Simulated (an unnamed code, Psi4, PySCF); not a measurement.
# C2H2N2Si: results and run times by method

C2H2N2Si (SMILES N#C[SiH2]C#N) has 7 atoms, and is taken here as neutral and with spin multiplicity 1. A run at the CCSD(T)/def2-TZVPP level (194 basis functions) needed 33 s in the unnamed code, on 4 threads of an Arm Neoverse V1.

Neighbour distances: Si–C 1.84 Å, C–N 1.15 Å, Si–H 1.47 Å. Single points, computed with the unnamed code. Each run used 4 threads of an Arm Neoverse V1.

| Method | Basis | Energy (hartree) | Correlation energy (hartree) | HOMO–LUMO gap (eV) | Dipole (D) | Wall time | Notes |
| --- | --- | --- | --- | --- | --- | --- | --- |
| BLYP-D4 | def2-TZVPP (194 functions) | −476.43995 | – | 6.38 | – | 1.5 s |  |
| revPBE-D4 | def2-TZVPP (194 functions) | −476.37261 | – | 6.40 | – | 1.5 s |  |
| B97M-V | def2-TZVPP (194 functions) | −476.37529 | – | 6.87 | – | 5.0 s |  |
| r²SCAN-D4 | def2-TZVPP (194 functions) | −476.33215 | – | 6.85 | 3.61 | 3.2 s | also forces |
| HSE06-D4 | def2-TZVPP (194 functions) | −476.10417 | – | 7.88 | – | 1.7 s |  |
| LC-ωPBE | def2-TZVPP (194 functions) | −476.22568 | – | 13.86 | – | 1.5 s |  |
| PBE0-D4 | def2-TZVPP (194 functions) | −476.12044 | – | 8.67 | – | 2.0 s |  |
| PBE-QIDH | def2-TZVPP (194 functions) | −476.00362 | – | – | – | 3.1 s | 9 frozen orbitals |
| MP2 | def2-QZVPP (358 functions) | −475.66433 | −0.83443 | – | – | 9.0 s | 9 frozen orbitals |
| RPA@PBE | def2-TZVPP (194 functions) | −475.99913 | −1.23886 | – | – | 2.6 s | 9 frozen orbitals |
| CCSD(T) | def2-TZVPP (194 functions) | −475.65262 | −0.83879 | – | – | 33 s | 9 frozen orbitals |

At the same numerical settings on the same kind of machine, PBE-QIDH/def2-TZVPP took about 2.1 times as long as BLYP-D4/def2-TZVPP, RPA@PBE/def2-TZVPP about 1.8 times and CCSD(T)/def2-TZVPP about 22 times. No ratio to BLYP-D4/def2-TZVPP is drawn for r²SCAN-D4/def2-TZVPP or MP2/def2-QZVPP, since the runs differ in settings.

Another geometry was used too. Neighbour distances: Si–C 1.85 Å, C–N 1.16 Å, Si–H 1.48 Å. NMR calculations, computed with PySCF 2.14.0 (with in-house routines). Settings: pcSseg-2 (215 functions); density fitting. Each run used 1 thread of an Arm Neoverse N1.

| Method | Mean C shielding (ppm) | Mean H shielding (ppm) | HOMO–LUMO gap (eV) |
| --- | --- | --- | --- |
| PBE | 62.2 | 26.53 | 6.32 |
| B3LYP | 58.7 | 26.90 | 8.17 |

Neighbour distances: Si–C 1.84 Å, C–N 1.15 Å, Si–H 1.47 Å. Single points, run with Psi4 1.11. Settings: density fitting. Hardware for each run: 2 threads of an AMD EPYC 7R43 (Zen 3).

| Method | Basis | Energy (hartree) | Correlation energy (hartree) | HOMO–LUMO gap (eV) | Dipole (D) | Notes |
| --- | --- | --- | --- | --- | --- | --- |
| PBE-D4 | def2-TZVPP (194 functions) | −476.09624 | – | 6.37 | 3.53 |  |
| r²SCAN-D4 | def2-TZVPP (194 functions) | −476.33217 | – | 6.85 | 3.60 |  |
| B3LYP-D4 | def2-TZVPP (194 functions) | −476.49915 | – | 8.23 | 3.65 |  |
| MP2 | def2-QZVPP (358 functions) | −475.66395 | −0.83420 | – | – | 9 frozen orbitals; density fitting for correlation |
| CCSD(T) | def2-TZVPP (194 functions) | −475.65307 | −0.83936 | – | – | 9 frozen orbitals; density fitting for correlation |

No ratio to PBE-D4/def2-TZVPP is drawn for the higher levels, since the runs differ in settings.

The CCSD(T)/def2-TZVPP (unnamed code) run was launched with `dft run in.yaml --threads 4 --pin off --events-out ev --progress --plain --max-ram 10444MiB`.

Times are wall-clock times, each measured once on a shared host, where other jobs can slow it. The times of the unnamed code are those of a development build of December 2026. Unless noted, its times include a search for a lower state from other starts. Results belong to these settings; their convergence is not shown here.
